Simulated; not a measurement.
# Timings for C12H10Cl2Si: PBE and PBE0

C12H10Cl2Si has 25 atoms, and is taken here with a charge of −1 and with spin multiplicity 2. A run at the PBE0-D4/def2-SVP level (272 basis functions) finished in 21 s, on 4 threads of an Arm Neoverse V2.

Neighbour distances: Si–Cl 2.09 Å, Si–C 1.88 Å, C–C 1.40 to 1.41 Å, C–H 1.10 Å. Single points, computed with an electronic-structure code. Settings: def2-SVP (272 functions); unrestricted; no search from other starts. Each one ran with 4 threads of an Arm Neoverse V2.

| Method | Energy (hartree) | Wall time | Notes |
| --- | --- | --- | --- |
| PBE-D4 | −1671.52223 | 10 s | started from an earlier run |
| PBE0-D4 | −1671.66679 | 21 s |  |

No cost ratio is given, since the runs differ in settings. The highest filled level lies above zero in at least one run, where the extra charge is then held only by the finite basis.

The PBE0-D4 run was launched with `dft run in.yaml --threads 4 --pin off --events-out ev --progress --plain --max-ram 6963MiB`.

Times are wall-clock times, each measured once on a host shared with other jobs, which makes it rough. The times of the program are those of a development build of December 2026. The results hold for the settings shown, and need not be converged.
